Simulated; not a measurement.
# How long does CCSD(T) take for Zr4B4?

Zr4B4 has 8 atoms, and is taken here as neutral and with spin multiplicity 1. A run at the CCSD(T)/def2-SVP level (180 basis functions) needed 6.1 min, on 4 threads of an Arm Neoverse V2, building on an earlier run. Every run below took under ten minutes.

Neighbour distances: Zr–Zr 2.73 to 4.35 Å, Zr–B 2.12 to 2.50 Å, B–B 1.60 to 1.77 Å. Single points, computed with an electronic-structure code. Settings: no search from other starts. Hardware for each run: 4 threads of an Arm Neoverse V2.

| Method | Basis | Energy (hartree) | Correlation energy (hartree) | HOMO–LUMO gap (eV) | Dipole (D) | Wall time | Notes |
| --- | --- | --- | --- | --- | --- | --- | --- |
| PBE-D4 | def2-TZVP (284 functions) | −287.42642 | – | 0.41 | 6.26 | 8.5 s | core potential; started from an earlier run; also forces |
| r²SCAN-D4 | def2-TZVP (284 functions) | −287.49495 | – | 0.53 | – | 16 s | core potential; started from an earlier run |
| HF | STO-3G (128 functions) | −14110.00402 | – | 6.09 | – | 5.5 s |  |
| CAM-B3LYP-D4 | def2-TZVP (284 functions) | −287.09409 | – | 3.17 | – | 24 s | core potential; started from an earlier run |
| PBE0-D4 | def2-TZVP (284 functions) | −287.28048 | – | 1.57 | – | 16 s | core potential; started from an earlier run |
| r²SCAN0-D4 | def2-TZVP (284 functions) | −287.29827 | – | 1.63 | – | 23 s | core potential; started from an earlier run |
| MP2 | def2-TZVP (284 functions) | −286.40471 | −1.95932 | – | – | 45 s | 4 frozen orbitals; core potential; started from an earlier run |
| RPA@PBE | def2-TZVP (284 functions) | −286.94619 | −2.63149 | – | – | 57 s | 4 frozen orbitals; core potential; started from an earlier run |
| CCSD(T) | def2-SVP (180 functions) | −285.92016 | −1.63168 | – | – | 6.1 min | 4 frozen orbitals; core potential; started from an earlier run |

No ratio to PBE-D4/def2-TZVP is drawn for the higher levels, since the runs differ in settings. The T1 diagnostic reaches 0.083, so coupled cluster is less dependable here than usual.

The CCSD(T)/def2-SVP run was launched with `dft run in.yaml --threads 4 --pin off --events-out ev --progress --plain --max-ram 4787MiB`.

Times are wall-clock times, each measured once on a shared host, where other jobs can slow it. The program was a development build of December 2026, and later builds may differ in speed. Results belong to these settings; their convergence is not shown here.
